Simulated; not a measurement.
# How long does r²SCAN take for LiGeSiH3ClF?

LiGeSiH3ClF has 8 atoms, and is taken here as neutral and with spin multiplicity 1. A run at the r²SCAN-D4/def2-SVP level (106 basis functions) needed 3.3 s, on 2 threads of an Arm Neoverse V2. Every run below took under ten seconds.

Neighbour distances include: Ge–Si 2.36 Å, Li–Ge 2.72 Å, Si–Cl 2.05 Å, Si–F 1.67 Å. Single points, run with an electronic-structure code. Each run used 2 threads of an Arm Neoverse V2.

| Method | Basis | Energy (hartree) | Wall time | Notes |
| --- | --- | --- | --- | --- |
| r²SCAN-D4 | def2-SVP (106 functions) | −2935.18301 | 3.3 s | no search from other starts |
| HF | STO-3G (49 functions) | −2899.08352 | 0.22 s |  |

No ratio is drawn from the two times, since the runs differ in settings.

The r²SCAN-D4/def2-SVP run was launched with `dft run input.yaml --threads 2 --pin off --max-ram 4350MiB --events-out events.jsonl --progress --plain --runs-dir runs`.

Each time is the wall time of a single run on a host shared with other jobs, which makes it rough. The program was a development build of December 2026, and later builds may differ in speed. Unless noted, its times include a search for a lower state from other starts. Results belong to these settings; their convergence is not shown here.
